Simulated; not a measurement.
# Si2AsH7S: results and run times by method

Si2AsH7S (SMILES [SiH3]S[AsH][SiH3]) has 11 atoms, and is taken here as neutral and with spin multiplicity 1. A run at the CCSD(T)/def2-TZVPP level (272 basis functions) finished in 4.7 min, on 4 threads of an Arm Neoverse V1. Every run below took under five minutes.

Neighbour distances include: As–S 2.26 Å, Si–As 2.37 Å, Si–S 2.13 Å, As–H 1.52 Å. Single points, computed with an electronic-structure code. Each run used 4 threads of an Arm Neoverse V1.

| Method | Basis | Energy (hartree) | Correlation energy (hartree) | HOMO–LUMO gap (eV) | Dipole (D) | Wall time | Notes |
| --- | --- | --- | --- | --- | --- | --- | --- |
| PBE-D4 | def2-TZVPP (272 functions) | −3216.51917 | – | 4.04 | 0.88 | 4.0 s | also forces |
| r²SCAN-D4 | def2-TZVPP (272 functions) | −3217.24029 | – | 4.46 | 0.91 | 8.0 s | also forces |
| B3LYP-D4 | def2-TZVPP (272 functions) | −3217.45645 | – | 5.59 | 0.94 | 9.0 s | also forces |
| PBE0-D4 | def2-TZVPP (272 functions) | −3216.67939 | – | 6.01 | – | 6.0 s |  |
| ωB97X-V | def2-TZVPP (272 functions) | −3216.97137 | – | 10.31 | – | 14 s |  |
| B2PLYP | def2-TZVPP (272 functions) | −3216.57873 | – | – | – | 8.5 s | 24 frozen orbitals |
| MP2 | def2-QZVPP (509 functions) | −3214.84225 | −1.02240 | – | – | 37 s | 24 frozen orbitals |
| CCSD(T) | def2-TZVPP (272 functions) | −3214.54267 | −0.79735 | – | – | 4.7 min | 24 frozen orbitals |

At the same numerical settings on the same kind of machine, r²SCAN-D4/def2-TZVPP took about 2.0 times as long as PBE-D4/def2-TZVPP, and B3LYP-D4/def2-TZVPP about 2.2 times. No ratio to PBE-D4/def2-TZVPP is drawn for the other higher levels, since the runs differ in settings.

The CCSD(T)/def2-TZVPP run was launched with `dft run in.yaml --threads 4 --pin off --events-out ev --progress --plain --max-ram 10444MiB`.

Times are wall-clock times, each measured once on a host shared with other jobs, which makes it rough. The program was a development build of December 2026, and later builds may differ in speed. Unless noted, its times include a search for a lower state from other starts. Results belong to these settings; their convergence is not shown here.
